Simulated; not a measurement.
# Timings for MgAl47N47: PBE, HSE06 and more

The system is a supercell of composition MgAl47N47. A run at the HSE06 level (95 atoms, 1×1×1 shifted k mesh) finished in 64 s, on one NVIDIA H100 GPU and 2 threads of an AMD EPYC 7R13 (Zen 3). Every run below took under five minutes.

Cell: 95 atoms, edges of 9.341, 10.787 and 9.967 Å, angles of 90°, 10.57 Å³ per atom. Single points with forces, populations and analysis of states, computed with an electronic-structure code. Settings: a 1×1×1 shifted k mesh; no spin polarisation; symmetry off.

| Method | Basis | Gap (eV) | Largest force (eV/Å) | Wall time | Hardware |
| --- | --- | --- | --- | --- | --- |
| LDA | PAW, 420 eV | 3.54 | 0.162 | 7.5 s | 1 × NVIDIA H100 + 4 threads, AMD EPYC 7R13 (Zen 3) |
| PBE | PAW, 420 eV | 3.60 | 0.091 | 8.0 s | 1 × NVIDIA H100 + 4 threads, AMD EPYC 7R13 (Zen 3) |
| r²SCAN | PAW, 500 eV | 4.03 | 0.128 | 10 s | 1 × NVIDIA H100 + 4 threads, AMD EPYC 7R13 (Zen 3) |
| HSE06 | PAW, 420 eV | 4.57 | 0.183 | 64 s | 1 × NVIDIA H100 + 2 threads, AMD EPYC 7R13 (Zen 3) |
| PBE0 | PAW, 420 eV | 5.31 | 0.191 | 32 s | 1 × NVIDIA H100 + 4 threads, AMD EPYC 7R13 (Zen 3) |

No ratio to PBE is drawn for r²SCAN, HSE06 or PBE0, because of different hardware or settings or a GPU on a shared host. From PBE to HSE06 the gap goes from 3.60 to 4.57 eV.

The HSE06 run was launched with `dft run in.yaml --threads 2 --pin off --max-ram 30400MiB --runs-dir r --events-out ev --progress --plain --backend cuda --devices 0, --max-vram 18GiB`.

Times are wall-clock times, each measured once on a shared host, where other jobs can slow it. Other jobs may have used the GPU too. The program was a development build of December 2026, and later builds may differ in speed. Gaps lie between the cell's highest filled and lowest empty level on the k mesh. Results belong to these settings; their convergence is not shown here.
